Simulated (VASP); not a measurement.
# What PBE and r²SCAN cost for V3Cd

The system is a crystal of composition V3Cd. A run at the r²SCAN level (4 atoms, 5×5×5 k mesh) needed 41 s in VASP, with 1 MPI rank on an Intel Xeon 6975P-C (Granite Rapids). Every run below took under five minutes.

Cell: 4 atoms, space group Pm-3m, edges of 3.933 Å, angles of 90°, 15.21 Å³ per atom. Single points, run with VASP 6.6.1.

| Method | Basis | k mesh | Gap (eV) | Pressure (GPa) | Wall time | Hardware | Notes |
| --- | --- | --- | --- | --- | --- | --- | --- |
| LDA | PAW (Cd, V_sv), 500 eV | 6×6×6 | none | −11.4 | 64 s | 1 MPI rank, Intel Xeon 6975P-C (Granite Rapids) | spin-polarised; also populations and fields on a grid |
| PBE | PAW (Cd, V_sv), 500 eV | 7×7×7 | none | −0.3 | 3.0 min | 1 MPI rank, Intel Xeon Platinum 8375C (Ice Lake) | spin-polarised; also populations |
| r²SCAN | PAW (Cd, V_sv), 550 eV | 5×5×5 | none | −2.8 | 41 s | 1 MPI rank, Intel Xeon 6975P-C (Granite Rapids) | no spin polarisation |

No ratio to PBE is drawn for r²SCAN, since the runs differ in hardware and settings. The time of r²SCAN includes a first step with PBE, which took 10 s.

Each step of the r²SCAN run was launched with `mpirun -np 1 vasp_std > vasp.out`.

Times are wall-clock times, each measured once on a host shared with other jobs, which makes it rough. Results belong to these settings; their convergence is not shown here.
